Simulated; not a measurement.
# C4H7NOSi at 3 levels of theory: results, times and hardware

C4H7NOSi (SMILES Nc1ccc([SiH3])o1) has 14 atoms, and is taken here as neutral and with spin multiplicity 1. A run at the CCSD(T)/def2-SVP level (137 basis functions) needed 77 s, on 2 threads of an AMD EPYC (Zen 3). Every run below took under five minutes.

Neighbour distances include: Si–C 1.85 Å, C–O 1.35 to 1.40 Å, C–N 1.37 Å, C–C 1.38 to 1.43 Å. Single points, computed with an electronic-structure code. Each run used 2 threads of an AMD EPYC (Zen 3).

| Method | Basis | Energy (hartree) | Correlation energy (hartree) | Wall time | Notes |
| --- | --- | --- | --- | --- | --- |
| MP2 | def2-TZVPP (326 functions) | −575.08192 | −1.19708 | 34 s | 11 frozen orbitals |
| CCSD(T) | def2-SVP (137 functions) | −574.51540 | −1.05814 | 77 s | 11 frozen orbitals |

No cost ratio is given, since the runs differ in settings.

Another geometry was used too. Neighbour distances include: Si–C 1.86 Å, C–O 1.34 to 1.37 Å, C–N 1.38 Å, C–C 1.37 to 1.41 Å. Single point, computed with an electronic-structure code. Settings: def2-SVP (137 functions); no search from other starts. r²SCAN-D4 took 6.0 s on 2 threads of an AMD EPYC (Zen 3). Result: energy −575.59378 hartree, HOMO–LUMO gap 4.36 eV.

The CCSD(T)/def2-SVP run was launched with `dft run input.yaml --threads 2 --pin off --max-ram 5220MiB --events-out events.jsonl --progress --plain --runs-dir runs`.

Each time is the wall time of a single run on a shared host, where other jobs can slow it. The program was a development build of December 2026, and later builds may differ in speed. Unless noted, its times include a search for a lower state from other starts. The results hold for the settings shown, and need not be converged.
